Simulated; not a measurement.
# Timings for Si24O47Cl: PBEsol and r²SCAN

The system is a supercell of composition Si24O47Cl with a charge of +2 per cell. A run at the r²SCAN level (72 atoms, 1×1×1 shifted k mesh) finished in 43 s, on one NVIDIA H100 GPU and 4 threads of an AMD EPYC 7R13 (Zen 3). Every run below took under five minutes.

Cell: 72 atoms, edges of 9.902, 9.902 and 10.886 Å, angles of 90°, 90° and 120°, 12.84 Å³ per atom. Single point with forces, populations and analysis of states, computed with an electronic-structure code. Settings: plane waves to 500 eV with PAW; a 1×1×1 shifted k mesh; spin-polarised; symmetry off. r²SCAN took 43 s on one NVIDIA H100 GPU and 4 threads of an AMD EPYC 7R13 (Zen 3). Result: no gap, largest force 0.263 eV/Å, net moment 1.00 μB.

Starting cell: 72 atoms, edges of 9.902, 9.902 and 10.886 Å, angles of 90°, 90° and 120°, 12.84 Å³ per atom. Its atoms' positions may differ from those above. Relaxation of the atoms, run with an electronic-structure code. Further output: populations. Settings: plane waves to 420 eV with PAW; a 1×1×1 shifted k mesh; spin-polarised; symmetry off. PBEsol took 78 s on one NVIDIA H100 GPU and 4 threads of an AMD EPYC 7R13 (Zen 3). Result: no gap, net moment 0.99 μB.

The r²SCAN run was launched with `dft run in.yaml --threads 4 --pin off --max-ram 61750MiB --runs-dir r --events-out ev --progress --plain --backend cuda --devices 0, --max-vram 37GiB`.

Each time is the wall time of a single run on a host shared with other jobs, which makes it rough. Other jobs may have used the GPU too. The times of the program are those of a development build of December 2026. With spin, its times can include a search for a lower state. The 1×1×1 mesh is coarse, and a denser one would cost more. The results hold for the settings shown, and need not be converged.
